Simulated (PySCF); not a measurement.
# Timings for C4H8O2Si: KT3 and PBE0

C4H8O2Si (SMILES C=C[SiH2]OC(C)=O) has 15 atoms, and is taken here as neutral and with spin multiplicity 1. An NMR calculation at the PBE0/pcSseg-1 level (166 basis functions) finished in 65 s in PySCF, on 1 thread of an Intel Xeon at 2.5 GHz. Every run below took under five minutes.

Neighbour distances include: Si–O 1.72 Å, Si–C 1.86 Å, C–O 1.20 to 1.34 Å, C–C 1.34 to 1.50 Å. NMR calculations, computed with PySCF 2.14.0 (with in-house routines). Settings: pcSseg-1 (166 functions); density fitting. Each run used 1 thread of an Intel Xeon at 2.5 GHz.

| Method | Mean C shielding (ppm) | Mean H shielding (ppm) | HOMO–LUMO gap (eV) | Wall time | Notes |
| --- | --- | --- | --- | --- | --- |
| KT3 | 72.2 | 26.98 | 5.09 | 74 s |  |
| PBE0 | 63.9 | 26.79 | 7.55 | 65 s | also field gradients and fields on a grid |

No ratio is drawn from the two times, since the runs differ in settings.

Each time is the wall time of a single run on a host shared with other jobs, which makes it rough. Results belong to these settings; their convergence is not shown here.
